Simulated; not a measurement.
# C3H4FNSSi: results and run times by method

C3H4FNSSi (SMILES Fc1csc([SiH3])n1) has 11 atoms, and is taken here as neutral and with spin multiplicity 1. A run at the CCSD(T)/def2-SVP level (126 basis functions) took 10 s, on 2 threads of an Intel Xeon 6975P-C (Granite Rapids). Every run below took under a minute.

Neighbour distances include: C–S 1.72 to 1.76 Å, Si–C 1.89 Å, C–F 1.33 Å, C–N 1.31 to 1.35 Å. Single points, computed with an electronic-structure code. Each one ran with 2 threads of an Intel Xeon 6975P-C (Granite Rapids).
- MP2 (def2-TZVPP, 295 functions; 15 frozen orbitals): 8.7 s; energy −957.59691 hartree, correlation energy −1.21119 hartree
- CCSD(T) (def2-SVP, 126 functions; 15 frozen orbitals): 10 s; energy −956.86559 hartree, correlation energy −1.04273 hartree

No cost ratio is given, since the runs differ in settings.

Another geometry was used too. Neighbour distances include: C–S 1.71 to 1.76 Å, Si–C 1.88 Å, C–F 1.33 Å, C–N 1.29 to 1.34 Å. Single point, run with an electronic-structure code. Settings: def2-SVP (126 functions); no search from other starts. r²SCAN-D4 took 1.5 s on 2 threads of an Intel Xeon 6975P-C (Granite Rapids). Result: energy −958.37520 hartree, HOMO–LUMO gap 4.28 eV.

The CCSD(T)/def2-SVP run was launched with `dft run input.yaml --threads 2 --pin off --max-ram 5220MiB --events-out events.jsonl --progress --plain --runs-dir runs`.

Times are wall-clock times, each measured once on a shared host, where other jobs can slow it. The times of the program are those of a development build of December 2026. Unless noted, its times include a search for a lower state from other starts. Results belong to these settings; their convergence is not shown here.
